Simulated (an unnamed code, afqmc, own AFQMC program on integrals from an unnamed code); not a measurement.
# The cost of calculations on CH3N

CH3N has 5 atoms, and is taken here as neutral and with spin multiplicity 5, which need not be its ground state. A run at the CCSD(T)/def2-QZVPP level (204 basis functions) needed 36 s in the unnamed code, on 4 threads of an Arm Neoverse V1.

Neighbour distances: C–N 1.36 Å, N–H 1.03 Å, C–H 1.09 Å. Single points, run with the unnamed code.

| Method | Basis | Energy (hartree) | Correlation energy (hartree) | Wall time | Hardware | Notes |
| --- | --- | --- | --- | --- | --- | --- |
| PBE | cc-pVDZ (43 functions) | −94.07495 | – | 2.7 s | 1 thread, Arm Neoverse V2 | unrestricted |
| r²SCAN | cc-pVDZ (43 functions) | −94.15411 | – | 2.4 s | 1 thread, Arm Neoverse V2 | unrestricted |
| HF | cc-pVDZ (43 functions) | −93.68609 | – | 0.30 s | 1 thread, Arm Neoverse V2 | unrestricted |
| B3LYP | cc-pVDZ (43 functions) | −94.19842 | – | 1.5 s | 1 thread, Arm Neoverse V2 | unrestricted |
| HSE06 | cc-pVDZ (43 functions) | −94.08612 | – | 1.4 s | 1 thread, Arm Neoverse V2 | unrestricted |
| PBE0 | cc-pVDZ (43 functions) | −94.09147 | – | 1.4 s | 1 thread, Arm Neoverse V2 | unrestricted |
| B2PLYP | cc-pVDZ (43 functions) | −94.09365 | – | 1.1 s | 1 thread, Arm Neoverse V2 | 2 frozen orbitals; unrestricted |
| MP2 | 6-31G (24 functions) | −93.74500 | −0.12614 | 0.15 s | 1 thread, Arm Neoverse V2 | 2 frozen orbitals; restricted open-shell |
| RPA@PBE | cc-pVDZ (43 functions) | −94.06902 | −0.40862 | 3.8 s | 1 thread, Arm Neoverse V2 | 2 frozen orbitals; unrestricted |
| CCSD(T) | cc-pVDZ (43 functions) | −93.94447 | −0.25838 | 2.4 s | 1 thread, Arm Neoverse V2 | no frozen orbitals; unrestricted |
| CCSD(T) | def2-TZVPP (104 functions) | −94.05012 | −0.31506 | 2.6 s | 1 × NVIDIA H100 + 1 thread, AMD EPYC 7R13 (Zen 3) | 2 frozen orbitals; unrestricted |
| CCSD(T) | def2-QZVPP (204 functions) | −94.08426 | −0.33356 | 36 s | 4 threads, Arm Neoverse V1 | 2 frozen orbitals; unrestricted |
| CCSDT(Q) | cc-pVDZ (43 functions) | −93.94136 | −0.25527 | 28 s | 1 thread, Arm Neoverse V2 | 2 frozen orbitals; unrestricted |

No ratio to PBE/cc-pVDZ is drawn for the higher levels, because of different hardware or settings or searches for a lower state.

The geometry is the same as above. Single point, computed with afqmc (an in-house AFQMC program). Settings: cc-pVDZ (43 functions); unrestricted; 12 correlated electrons; integrals made beforehand. AFQMC/CISD (phaseless, with the CISD trial state; statistical error 0.16 millihartree) result: energy −93.94135 hartree.

The CCSD(T)/def2-QZVPP run was launched with `dft run in.yaml --threads 4 --pin off --events-out ev --progress --plain --max-ram 9574MiB`.

Times are wall-clock times, each measured once on a host shared with other jobs, which makes it rough. Other jobs may have used the GPU too. The unnamed code was a development build of December 2026, and later builds may differ in speed. Unless noted, its times include a search for a lower state from other starts. The results hold for the settings shown, and need not be converged.
